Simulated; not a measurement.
# CH4SnTe at 2 levels of theory: results, times and hardware

CH4SnTe has 7 atoms, and is taken here with a charge of +1 and with spin multiplicity 2. A run at the ωB97M-V/x2c-TZVPPall level (207 basis functions) finished in 26 s, on 2 threads of an AMD EPYC 9R45 (Zen 5).

Neighbour distances include: Sn–Te 2.68 Å, C–Te 2.21 Å, Sn–C 2.12 Å, Sn–H 1.70 Å. Single point with forces, computed with an electronic-structure code. Settings: x2c-TZVPPall (207 functions); restricted open-shell. ωB97M-V took 26 s on 2 threads of an AMD EPYC 9R45 (Zen 5). Result: energy −13009.88248 hartree.

Another geometry was used too. Neighbour distances include: Sn–Te 2.65 Å, C–Te 2.15 Å, Sn–C 2.15 Å, Sn–H 1.72 to 1.76 Å. The geometry need not be a minimum. Single point, run with an electronic-structure code. Settings: def2-SVPD (119 functions); unrestricted; core potential. HF took 2.6 s on 2 threads of an AMD EPYC 9R45 (Zen 5). Result: energy −520.20490 hartree.

The ωB97M-V/x2c-TZVPPall run was launched with `dft run in.yaml --threads 2 --pin off --events-out ev --progress --plain --max-ram 4352MiB`.

Times are wall-clock times, each measured once on a shared host, where other jobs can slow it. The times of the program are those of a development build of December 2026. Unless noted, its times include a search for a lower state from other starts. The results hold for the settings shown, and need not be converged.
